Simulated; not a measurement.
What PBE and CCSD(T) cost for CH6BFN2

CH6BFN2 has 11 atoms, and is taken here as neutral and with spin multiplicity 1. A run at the CCSD(T)/def2-TZVPP level (239 basis functions) finished in 2.5 min, on 4 threads of an Arm Neoverse V1.

Neighbour distances include: B–F 1.34 Å, C–N 1.43 Å, B–N 1.35 to 1.56 Å, N–H 1.01 to 1.22 Å. The geometry comes from a search for a transition state. Single points, run with an electronic-structure code. Each one ran with 4 threads of an Arm Neoverse V1.

Method     Basis                       Energy (hartree)  Correlation energy (hartree)  HOMO–LUMO gap (eV)  Wall time  Notes
BLYP-D4    def2-TZVPP (239 functions)  −276.01978        –                             –                   2.0 s
PBE-D4     def2-TZVPP (239 functions)  −275.76860        –                             –                   1.8 s
B97M-V     def2-TZVPP (239 functions)  −276.03495        –                             –                   8.0 s
r²SCAN-D4  def2-TZVPP (239 functions)  −275.94038        –                             –                   3.7 s
HF         STO-3G (31 functions)       −270.79324        –                             –                   0.10 s
B3LYP-D4   def2-TZVPP (239 functions)  −276.10285        –                             –                   2.3 s
PBE0-D4    def2-TZVPP (239 functions)  −275.78143        –                             7.01                2.3 s
ωB97M-V    def2-TZVPP (239 functions)  −275.97884        –                             –                   7.0 s
B2PLYP     def2-TZVPP (239 functions)  −275.87989        –                             –                   4.8 s      5 frozen orbitals
MP2        def2-QZVPP (465 functions)  −275.58627        −1.04141                      –                   23 s       5 frozen orbitals
RPA@PBE    def2-TZVPP (239 functions)  −276.00282        −1.52537                      –                   5.5 s      5 frozen orbitals
CCSD(T)    def2-TZVPP (239 functions)  −275.56324        −1.03121                      –                   2.5 min    5 frozen orbitals

With matching settings and hardware, B2PLYP/def2-TZVPP took about 2.6 times as long as PBE-D4/def2-TZVPP, RPA@PBE/def2-TZVPP about 3.1 times and CCSD(T)/def2-TZVPP about 83 times. No ratio to PBE-D4/def2-TZVPP is drawn for MP2/def2-QZVPP, since the runs differ in settings.

The CCSD(T)/def2-TZVPP run was launched with:
    dft run in.yaml --threads 4 --pin off --events-out ev --progress --plain --max-ram 9574MiB

Each time is the wall time of a single run on a shared host, where other jobs can slow it. The program was a development build of December 2026, and later builds may differ in speed. Unless noted, its times include a search for a lower state from other starts. Results belong to these settings; their convergence is not shown here.
